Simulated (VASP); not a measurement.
# Timings for Hf2Pd2Se2O3Br2: PBE and r²SCAN

The system is a crystal of composition Hf2Pd2Se2O3Br2. A run at the r²SCAN level (11 atoms, 6×6×4 k mesh) finished in 40 min in VASP, with 1 MPI rank on an AMD EPYC (Zen 5).

Cell: 11 atoms, space group Cm, edges of 5.470, 5.470 and 8.630 Å, angles of 93.2°, 23.36 Å³ per atom. Single points with forces and stress, run with VASP 6.6.1. Settings: a 6×6×4 k mesh; no spin polarisation. Each one ran with 1 MPI rank on an AMD EPYC (Zen 5).
- PBE (plane waves to 600 eV with PAW (Br, Hf_pv, O, Pd, Se)): 16 min; no gap, pressure −0.5 GPa, largest force 0.107 eV/Å
- r²SCAN (plane waves to 660 eV with PAW (Br, Hf_pv, O, Pd, Se); also fields on a grid): 40 min; no gap, pressure −2.5 GPa, largest force 0.317 eV/Å

No cost ratio is given, since the runs differ in settings. The time of r²SCAN includes a first step with PBE, which took 14 min.

Each step of the r²SCAN run was launched with `mpirun -np 1 vasp_std > vasp.out`.

Each time is the wall time of a single run on a host shared with other jobs, which makes it rough. The results hold for the settings shown, and need not be converged.
